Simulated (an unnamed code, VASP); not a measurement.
The cost of calculations on In2O2

The system is a slab of composition In2O2. A run at the HSE06 level (4 atoms, 6×6×1 k mesh) needed 89 min in VASP, with 1 MPI rank on an Intel Xeon.

Cell: 4 atoms, edges of 3.410, 3.410 and 32.723 Å, angles of 90°, 90° and 120°. Single points with forces and stress, computed with VASP 6.6.1. Settings: no spin polarisation.

Method  Basis                  k mesh   Gap (eV)  Largest force (eV/Å)  Wall time  Hardware
PBE     PAW (In_d, O), 520 eV  6×6×1    0.36      0.387                 2.6 min    1 MPI rank, Intel Xeon (Emerald Rapids)
r²SCAN  PAW (In_d, O), 580 eV  12×12×1  0.72      0.068                 24 min     1 MPI rank, AMD EPYC (Zen 5)
HSE06   PAW (In_d, O), 520 eV  6×6×1    1.12      0.125                 89 min     1 MPI rank, Intel Xeon
PBE0    PAW (In_d, O), 520 eV  6×6×1    1.80      0.136                 73 min     1 MPI rank, AMD EPYC (Zen 5)

No ratio to PBE is drawn for r²SCAN, HSE06 or PBE0, since the runs differ in hardware and settings. The gap is 0.76 eV wider with HSE06 than with PBE. The times of r²SCAN, HSE06 and PBE0 include a first step with PBE, which took 4.7 min, 1.8 min and 1.7 min.

Another structure of this composition, at the start: 4 atoms, edges of 3.224, 3.224 and 22.000 Å, angles of 90°, 90° and 120°. Relaxation of the atoms and part of the cell, run with the unnamed code. Settings: plane waves to 500 eV with PAW; a 12×12×1 k mesh; no spin polarisation; r²SCAN. Result: gap 0.72 eV.

Each step of the HSE06 run was launched with:
    mpirun -np 1 vasp_std > vasp.out

Each time is the wall time of a single run on a shared host, where other jobs can slow it. Gaps lie between the cell's highest filled and lowest empty level on the k mesh. The results hold for the settings shown, and need not be converged.
